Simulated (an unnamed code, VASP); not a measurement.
# Timings for Ga8Sb3As5: PBEsol, HSE06 and more

The system is a crystal of composition Ga8Sb3As5. A run at the HSE06 level (16 atoms, 3×3×3 k mesh) finished in 74 s in the unnamed code, on 16 threads of an Intel Xeon Platinum 8488C (Sapphire Rapids).

Cell: 16 atoms, space group R3m, edges of 8.230 Å, angles of 60°, 24.63 Å³ per atom. Single points with analysis of states, run with the unnamed code. Settings: a 3×3×3 k mesh; no spin polarisation. Each run used 16 threads of an Intel Xeon Platinum 8488C (Sapphire Rapids).

| Method | Basis | Gap (eV) | Wall time | Notes |
| --- | --- | --- | --- | --- |
| r²SCAN | PAW, 500 eV | none | 5.6 s |  |
| HSE06 | PAW, 420 eV | 0.33 | 74 s | also fields on a grid |

No ratio is drawn from the two times, since the runs differ in settings.

The cell is the same as above. Single points with forces and stress, run with VASP 6.6.1. Settings: a 3×3×3 k mesh; no spin polarisation.

| Method | Basis | Gap (eV) | Pressure (GPa) | Largest force (eV/Å) | Hardware | Notes |
| --- | --- | --- | --- | --- | --- | --- |
| PBEsol | PAW (As, Ga_d, Sb), 520 eV | none | 0.8 | 0.012 | 1 MPI rank, AMD EPYC 7R13 (Zen 3) | also fields on a grid |
| r²SCAN | PAW (As, Ga_d, Sb), 550 eV | none | 1.2 | 0.026 | 1 MPI rank, Intel Xeon |  |

The HSE06 run was launched with `dft run input.yaml --threads 16 --pin off --max-ram 49152MiB --backend cpu --events-out ev --progress --plain --runs-dir out`.

Times are wall-clock times, each measured once on a host shared with other jobs, which makes it rough. The times of the unnamed code are those of a development build of December 2026. Gaps are read on the k mesh, which can miss the band edges. The results hold for the settings shown, and need not be converged.
